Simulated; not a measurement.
# Timings for CH8AlBSi: HF and r²SCAN

CH8AlBSi has 12 atoms, and is taken here as neutral and with spin multiplicity 1. A run at the r²SCAN-D4/def2-SVP level (104 basis functions) finished in 2.4 s, on 2 threads of an Arm Neoverse V1. Every run below took under ten seconds.

Neighbour distances include: Al–Si 2.79 Å, Si–C 1.87 Å, Al–C 2.06 Å, B–Si 1.97 Å. Single points, run with an electronic-structure code. Hardware for each run: 2 threads of an Arm Neoverse V1.

| Method | Basis | Energy (hartree) | Wall time | Notes |
| --- | --- | --- | --- | --- |
| r²SCAN-D4 | def2-SVP (104 functions) | −599.31047 | 2.4 s | no search from other starts |
| HF | STO-3G (36 functions) | −590.99058 | 0.16 s |  |

No ratio is drawn from the two times, since the runs differ in settings.

The r²SCAN-D4/def2-SVP run was launched with `dft run input.yaml --threads 2 --pin off --max-ram 4350MiB --events-out events.jsonl --progress --plain --runs-dir runs`.

Each time is the wall time of a single run on a host shared with other jobs, which makes it rough. The program was a development build of December 2026, and later builds may differ in speed. Unless noted, its times include a search for a lower state from other starts. The results hold for the settings shown, and need not be converged.
